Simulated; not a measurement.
# C3H3LiSi at 2 levels of theory: results, times and hardware

C3H3LiSi (SMILES [Li][C]#C[SiH]=C) has 8 atoms, and is taken here as neutral and with spin multiplicity 1. A run at the r²SCAN-D4/def2-SVP level (84 basis functions) needed 1.1 s, on 2 threads of an Arm Neoverse V2. Every run below took under ten seconds.

Neighbour distances include: Si–C 1.75 to 1.83 Å, C–C 1.22 Å, Li–C 1.85 Å, Si–H 1.47 Å. Single points, run with an electronic-structure code. Each run used 2 threads of an Arm Neoverse V2.

| Method | Basis | Energy (hartree) | Wall time | Notes |
| --- | --- | --- | --- | --- |
| r²SCAN-D4 | def2-SVP (84 functions) | −412.74289 | 1.1 s | no search from other starts |
| HF | STO-3G (32 functions) | −406.72012 | 0.10 s |  |

No cost ratio is given, since the runs differ in settings.

The r²SCAN-D4/def2-SVP run was launched with `dft run input.yaml --threads 2 --pin off --max-ram 4350MiB --events-out events.jsonl --progress --plain --runs-dir runs`.

Each time is the wall time of a single run on a host shared with other jobs, which makes it rough. The times of the program are those of a development build of December 2026. Unless noted, its times include a search for a lower state from other starts. Results belong to these settings; their convergence is not shown here.
